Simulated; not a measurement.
# How long does CCSD(T) take for C2HClMg?

C2HClMg has 5 atoms, and is taken here as neutral and with spin multiplicity 1. A run at the CCSD(T)/def2-TZVPP level (150 basis functions) took 9.5 s, on 2 threads of an Arm Neoverse V2.

Neighbour distances: Mg–Cl 2.17 Å, Mg–C 2.02 Å, C–C 1.27 Å, C–H 1.17 Å. Single points, run with an electronic-structure code. Settings: def2-TZVPP (150 functions). Each one ran with 2 threads of an Arm Neoverse V2.

| Method | Energy (hartree) | Correlation energy (hartree) | HOMO–LUMO gap (eV) | Wall time | Notes |
| --- | --- | --- | --- | --- | --- |
| PBE-D4 | −736.66942 | – | – | 1.2 s |  |
| r²SCAN-D4 | −736.98050 | – | – | 2.6 s |  |
| B3LYP-D4 | −737.12763 | – | – | 1.8 s |  |
| PBE0-D4 | −736.72998 | – | 6.22 | 1.6 s |  |
| ωB97M-V | −737.02997 | – | – | 5.5 s |  |
| CCSD(T) | −736.16841 | −0.73075 | – | 9.5 s | 8 frozen orbitals |

On like hardware and at like settings, r²SCAN-D4 took about 2.1 times as long as PBE-D4, ωB97M-V about 4.6 times and CCSD(T) about 7.9 times.

The CCSD(T) run was launched with `dft run in.yaml --threads 2 --pin off --events-out ev --progress --plain --max-ram 4352MiB`.

Each time is the wall time of a single run on a host shared with other jobs, which makes it rough. The program was a development build of December 2026, and later builds may differ in speed. Unless noted, its times include a search for a lower state from other starts. The results hold for the settings shown, and need not be converged.
